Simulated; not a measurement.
C3H9ClNTa: results and run times by method

C3H9ClNTa has 15 atoms, and is taken here with a charge of +1 and with spin multiplicity 2. A run at the MP2/def2-QZVPP level (649 basis functions) finished in 21 s, on one NVIDIA H100 GPU and 1 thread of an AMD EPYC 7R13 (Zen 3). Every run below took under a minute.

Neighbour distances include: Ta–Cl 2.34 Å, Ta–N 1.76 Å, Ta–C 2.15 Å, C–N 1.42 Å. The geometry need not be a minimum. Single points, computed with an electronic-structure code. Settings: unrestricted; core potential. Each one ran with one NVIDIA H100 GPU and 1 thread of an AMD EPYC 7R13 (Zen 3).

Method   Basis                       Energy (hartree)  Correlation energy (hartree)  Wall time  Notes
PBE      def2-TZVP (255 functions)   −691.18493        –                             24 s
r²SCAN   def2-TZVP (255 functions)   −691.46798        –                             34 s
B3LYP    def2-TZVP (255 functions)   −691.61011        –                             21 s
PBE0     def2-TZVP (255 functions)   −691.18629        –                             22 s
ωB97M-V  def2-TZVP (255 functions)   −691.34527        –                             36 s
B2PLYP   def2-TZVP (255 functions)   −691.07526        –                             34 s       13 frozen orbitals
MP2      def2-TZVPP (348 functions)  −690.12361        −1.05091                      17 s       13 frozen orbitals
MP2      def2-QZVPP (649 functions)  −690.21746        −1.12215                      21 s       13 frozen orbitals

No ratio to PBE/def2-TZVP is drawn for the higher levels, because of different settings or searches for a lower state.

The MP2/def2-QZVPP run was launched with:
    dft run in.yaml --threads 1 --pin off --events-out ev --progress --plain --max-ram 24576MiB --backend cuda --devices 0, --max-vram 18GiB

Each time is the wall time of a single run on a shared host, where other jobs can slow it. Other jobs may have used the GPU too. The times of the program are those of a development build of December 2026. Unless noted, its times include a search for a lower state from other starts. Results belong to these settings; their convergence is not shown here.
